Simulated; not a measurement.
# Ti3B5 at 2 levels of theory: results, times and hardware

The system is a crystal of composition Ti3B5. A relaxation of cell and atoms at the r²SCAN level (8 atoms, 6×6×4 k mesh) took 39 s, on 2 threads of an Intel Xeon 6975P-C (Granite Rapids). Every run below took under a minute.

Starting cell: 8 atoms, space group Pmmm, edges of 3.445, 3.552 and 7.127 Å, angles of 90°, 10.90 Å³ per atom. Relaxation of cell and atoms, run with an electronic-structure code. Settings: plane waves to 500 eV with PAW; a 6×6×4 k mesh; no spin polarisation. r²SCAN took 39 s on 2 threads of an Intel Xeon 6975P-C (Granite Rapids). Result: relaxed volume 9.70 Å³/atom, no gap.

Starting cell: 8 atoms, space group Pmmm, edges of 3.431, 3.534 and 7.111 Å, angles of 90°, 10.78 Å³ per atom. Relaxation of cell and atoms, run with an electronic-structure code. Settings: plane waves to 420 eV with PAW; a 6×6×4 k mesh; no spin polarisation. PBEsol took 23 s on 2 threads of an Arm Neoverse V1. Result: relaxed volume 9.33 Å³/atom, no gap.

The r²SCAN run was launched with `dft run input.yaml --threads 2 --pin off --max-ram 5120MiB --backend cpu --events-out ev --progress --plain --runs-dir out`.

Times are wall-clock times, each measured once on a shared host, where other jobs can slow it. The times of the program are those of a development build of December 2026. Results belong to these settings; their convergence is not shown here.
